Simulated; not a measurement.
# Timings for RbAuI3: PBE and r²SCAN

The system is a crystal of composition RbAuI3. A relaxation of cell and atoms at the r²SCAN level (10 atoms, 4×4×3 k mesh) needed 6.2 min, on 2 threads of an Arm Neoverse V2, building on an earlier run.

Starting cell: 10 atoms, space group C2/m, edges of 7.837, 7.837 and 8.689 Å, angles of 64.6°, 64.6° and 60.5°, 40.34 Å³ per atom. Relaxation of cell and atoms, computed with an electronic-structure code. Further output: DOS, populations and fields on a grid. Settings: plane waves to 500 eV with PAW; a 4×4×3 k mesh; no spin polarisation; started from an earlier run. r²SCAN took 6.2 min on 2 threads of an Arm Neoverse V2. Result: relaxed volume 42.20 Å³/atom, gap 0.91 eV.

Starting cell: 10 atoms, space group C2/m, edges of 7.913, 7.913 and 8.795 Å, angles of 114.5°, 114.5° and 60.7°, 42.10 Å³ per atom. Relaxation of cell and atoms, computed with an electronic-structure code. Settings: plane waves to 420 eV with PAW; a 4×4×4 k mesh; no spin polarisation. PBE took 4.6 min on 1 thread of an Intel Xeon 6975P-C (Granite Rapids). Result: relaxed volume 44.60 Å³/atom, gap 0.82 eV.

The r²SCAN run was launched with `dft run input.yaml --threads 2 --pin off --max-ram 3584MiB --backend cpu --events-out ev --progress --plain --runs-dir out`.

Times are wall-clock times, each measured once on a shared host, where other jobs can slow it. The times of the program are those of a development build of December 2026. Gaps are read on the k mesh, which can miss the band edges. The results hold for the settings shown, and need not be converged.
